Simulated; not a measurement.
# How long does MP2 take for Pb6S7?

Pb6S7 has 13 atoms, and is taken here as neutral and with spin multiplicity 1. A run at the MP2/def2-SVP level (282 basis functions) needed 36 s, on 4 threads of an Arm Neoverse V1, building on an earlier run. Every run below took under a minute.

Neighbour distances: Pb–S 2.60 to 3.06 Å, S–S 2.12 Å. Single points, computed with an electronic-structure code. Settings: def2-SVP (282 functions); no search from other starts; core potential; started from an earlier run. Each one ran with 4 threads of an Arm Neoverse V1.
- PBE-D4 (also forces): 18 s; energy −3943.39532 hartree, HOMO–LUMO gap 2.20 eV, dipole 1.41 D
- r²SCAN-D4: 40 s; energy −3944.71794 hartree, HOMO–LUMO gap 2.54 eV
- PBE0-D4: 34 s; energy −3943.40573 hartree, HOMO–LUMO gap 3.72 eV
- MP2 (59 frozen orbitals): 36 s; energy −3934.81666 hartree, correlation energy −1.46506 hartree

No ratio to PBE-D4 is drawn for r²SCAN-D4, PBE0-D4 or MP2, since the runs differ in settings.

The MP2 run was launched with `dft run in.yaml --threads 4 --pin off --events-out ev --progress --plain --max-ram 6963MiB`.

Each time is the wall time of a single run on a host shared with other jobs, which makes it rough. The program was a development build of December 2026, and later builds may differ in speed. Results belong to these settings; their convergence is not shown here.
